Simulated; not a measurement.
# How long does r²SCAN take for KGeNO?

KGeNO has 4 atoms, and is taken here as neutral and with spin multiplicity 1. A run at the r²SCAN-D4/def2-SVP level (84 basis functions) needed 3.0 s, on 1 thread of an Arm Neoverse V1. Every run below took under ten seconds.

Neighbour distances include: K–Ge 3.69 Å, Ge–O 1.84 Å, Ge–N 1.72 Å, K–O 2.17 Å. Single points, computed with an electronic-structure code. Each run used 1 thread of an Arm Neoverse V1.
- r²SCAN-D4 (def2-SVP, 84 functions; no search from other starts): 3.0 s; energy −2806.29804 hartree
- HF (STO-3G, 41 functions): 0.32 s; energy −2772.33365 hartree

No cost ratio is given, since the runs differ in settings.

The r²SCAN-D4/def2-SVP run was launched with `dft run input.yaml --threads 1 --pin off --max-ram 2610MiB --events-out events.jsonl --progress --plain --runs-dir runs`.

Each time is the wall time of a single run on a shared host, where other jobs can slow it. The program was a development build of December 2026, and later builds may differ in speed. Unless noted, its times include a search for a lower state from other starts. The results hold for the settings shown, and need not be converged.
